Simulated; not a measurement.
# Zn49O48 at 2 levels of theory: results, times and hardware

The system is a supercell of composition Zn49O48 with a charge of −1 per cell. A run at the HSE06 level (97 atoms, 1×1×1 shifted k mesh) took 76 s, on one NVIDIA GB200 GPU and 8 threads of an Arm Neoverse V2.

Cell: 97 atoms, edges of 9.690, 11.189 and 10.429 Å, angles of 90°, 11.66 Å³ per atom. Single point with forces, populations and analysis of states, computed with an electronic-structure code. Settings: plane waves to 420 eV with PAW; a 1×1×1 shifted k mesh; spin-polarised; symmetry off. HSE06 took 76 s on one NVIDIA GB200 GPU and 8 threads of an Arm Neoverse V2. Result: gap 0.43 eV, largest force 0.130 eV/Å, net moment 1.00 μB.

At one k point in this cell, the results of HSE06 may be off.

Starting cell: 97 atoms, edges of 9.690, 11.189 and 10.429 Å, angles of 90°, 11.66 Å³ per atom. Its atoms' positions may differ from those above. Relaxation of the atoms, run with an electronic-structure code. Further output: populations. Settings: plane waves to 420 eV with PAW; a 1×1×1 shifted k mesh; spin-polarised; symmetry off. PBEsol took 7.7 s on one NVIDIA GB200 GPU and 8 threads of an Arm Neoverse V2. Result: gap 0.08 eV, net moment 0.96 μB.

The HSE06 run was launched with `dft run in.yaml --threads 8 --pin off --max-ram 118750MiB --runs-dir r --events-out ev --progress --plain --backend cuda --devices 0, --max-vram 170GiB`.

Times are wall-clock times, each measured once on a host shared with other jobs, which makes it rough. Other jobs may have used the GPU too. The program was a development build of December 2026, and later builds may differ in speed. With spin, its times can include a search for a lower state. Gaps lie between the cell's highest filled and lowest empty level on the k mesh. The results hold for the settings shown, and need not be converged.
